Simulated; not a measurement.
# Timings for C2H7NOSi: PBE and r²SCAN

C2H7NOSi (SMILES NC1([SiH3])CO1) has 12 atoms, and is taken here as neutral and with spin multiplicity 3, which need not be its ground state. A run at the r²SCAN-D4/def2-SVP level (109 basis functions) finished in 4.2 s, on 2 threads of an Intel Xeon Platinum 8259CL (Cascade Lake).

Neighbour distances include: Si–C 1.90 Å, C–O 1.40 to 1.43 Å, C–N 1.42 Å, C–C 1.46 Å. Single point, computed with an electronic-structure code. Settings: def2-SVP (109 functions); unrestricted; no search from other starts. r²SCAN-D4 took 4.2 s on 2 threads of an Intel Xeon Platinum 8259CL (Cascade Lake). Result: energy −499.20274 hartree.

Another geometry was used too. Neighbour distances include: Si–C 1.94 Å, C–O 1.33 to 1.51 Å, C–N 1.33 Å, C–C 1.47 Å. The geometry need not be a minimum. Single point with forces, computed with an electronic-structure code. Settings: aug-cc-pVDZ (182 functions); restricted open-shell. PBE-D3(BJ)-ATM took 8.0 s on 4 threads of an Intel Xeon 6975P-C (Granite Rapids). Result: energy −499.20517 hartree, dipole 3.57 D.

The r²SCAN-D4/def2-SVP run was launched with `dft run input.yaml --threads 2 --pin off --max-ram 5220MiB --events-out events.jsonl --progress --plain --runs-dir runs`.

Each time is the wall time of a single run on a host shared with other jobs, which makes it rough. The program was a development build of December 2026, and later builds may differ in speed. Unless noted, its times include a search for a lower state from other starts. The results hold for the settings shown, and need not be converged.
